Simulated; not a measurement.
# CCl2FSi: results and run times by method

CCl2FSi (SMILES F[Si](Cl)[C]Cl) has 5 atoms, and is taken here as neutral and with spin multiplicity 2. A run at the MP2/def2-TZVPP level (188 basis functions) finished in 60 s, on 1 thread of an Intel Xeon at 2.5 GHz (Skylake/Cascade Lake). Every run below took under five minutes.

Neighbour distances: Si–Cl 2.06 Å, C–Cl 1.67 Å, Si–F 1.61 Å, Si–C 1.77 Å. Single points, run with an electronic-structure code. Settings: unrestricted. Hardware for each run: 1 thread of an Intel Xeon at 2.5 GHz (Skylake/Cascade Lake).

| Method | Basis | Energy (hartree) | Correlation energy (hartree) | Dipole (D) | Wall time | Notes |
| --- | --- | --- | --- | --- | --- | --- |
| PBE0 | def2-TZVPD (212 functions) | −1347.35551 | – | 1.19 | 82 s | also forces |
| MP2 | def2-TZVPP (188 functions) | −1346.16162 | −0.81954 | – | 60 s | 17 frozen orbitals |
| CCSD(T) | def2-SVP (82 functions) | −1345.41038 | −0.67309 | – | 46 s | 17 frozen orbitals |

No ratio to PBE0/def2-TZVPD is drawn for MP2/def2-TZVPP or CCSD(T)/def2-SVP, since the runs differ in settings. ⟨S²⟩ of the unrestricted determinant reaches 1.57, against 0.75 for a pure spin state.

Another geometry was used too. Neighbour distances: Si–Cl 2.00 Å, C–Cl 1.69 Å, Si–F 1.60 Å, Si–C 1.78 Å. Single point, computed with an electronic-structure code. Settings: def2-SVP (82 functions); unrestricted; no search from other starts. r²SCAN-D4 took 8.1 s on 1 thread of an Intel Xeon at 2.5 GHz (Skylake/Cascade Lake). Result: energy −1347.16046 hartree.

The MP2/def2-TZVPP run was launched with `dft run input.yaml --threads 1 --pin off --max-ram 2610MiB --events-out events.jsonl --progress --plain --runs-dir runs`.

Each time is the wall time of a single run on a host shared with other jobs, which makes it rough. The times of the program are those of a development build of December 2026. Unless noted, its times include a search for a lower state from other starts. The results hold for the settings shown, and need not be converged.
